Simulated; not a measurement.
# CH6O2Si2: results and run times by method

CH6O2Si2 (SMILES O=C[SiH2]O[SiH3]) has 11 atoms, and is taken here as neutral and with spin multiplicity 1. A run at the CCSD(T)/def2-TZVPP level (261 basis functions) took 3.1 min, on 4 threads of an Arm Neoverse V1. Every run below took under five minutes.

Neighbour distances include: Si–O 1.62 to 1.65 Å, Si–C 1.92 Å, C–O 1.21 Å, Si–H 1.48 to 1.49 Å. Single points, computed with an electronic-structure code. Each one ran with 4 threads of an Arm Neoverse V1.

| Method | Basis | Energy (hartree) | Correlation energy (hartree) | HOMO–LUMO gap (eV) | Dipole (D) | Wall time | Notes |
| --- | --- | --- | --- | --- | --- | --- | --- |
| PBE-D4 | def2-TZVPP (261 functions) | −770.78936 | – | 2.84 | 1.73 | 2.8 s | also forces |
| r²SCAN-D4 | def2-TZVPP (261 functions) | −771.15275 | – | 3.31 | 1.83 | 6.0 s | also forces |
| PBE0-D4 | def2-TZVPP (261 functions) | −770.84973 | – | 5.47 | – | 3.3 s |  |
| ωB97M-V | def2-TZVPP (261 functions) | −771.19504 | – | 10.09 | 1.91 | 14 s | also forces |
| ωB97X-V | def2-TZVPP (261 functions) | −771.15042 | – | 10.27 | – | 9.0 s |  |
| B2PLYP | def2-TZVPP (261 functions) | −770.93300 | – | – | – | 7.0 s | 13 frozen orbitals |
| MP2 | def2-QZVPP (491 functions) | −770.08631 | −0.92895 | – | – | 29 s | 13 frozen orbitals |
| CCSD(T) | def2-TZVPP (261 functions) | −770.06992 | −0.94055 | – | – | 3.1 min | 13 frozen orbitals |

With matching settings and hardware, r²SCAN-D4/def2-TZVPP took about 2.2 times as long as PBE-D4/def2-TZVPP, and ωB97M-V/def2-TZVPP about 4.9 times. No ratio to PBE-D4/def2-TZVPP is drawn for the other higher levels, since the runs differ in settings.

The CCSD(T)/def2-TZVPP run was launched with `dft run in.yaml --threads 4 --pin off --events-out ev --progress --plain --max-ram 10444MiB`.

Each time is the wall time of a single run on a shared host, where other jobs can slow it. The times of the program are those of a development build of December 2026. Unless noted, its times include a search for a lower state from other starts. Results belong to these settings; their convergence is not shown here.
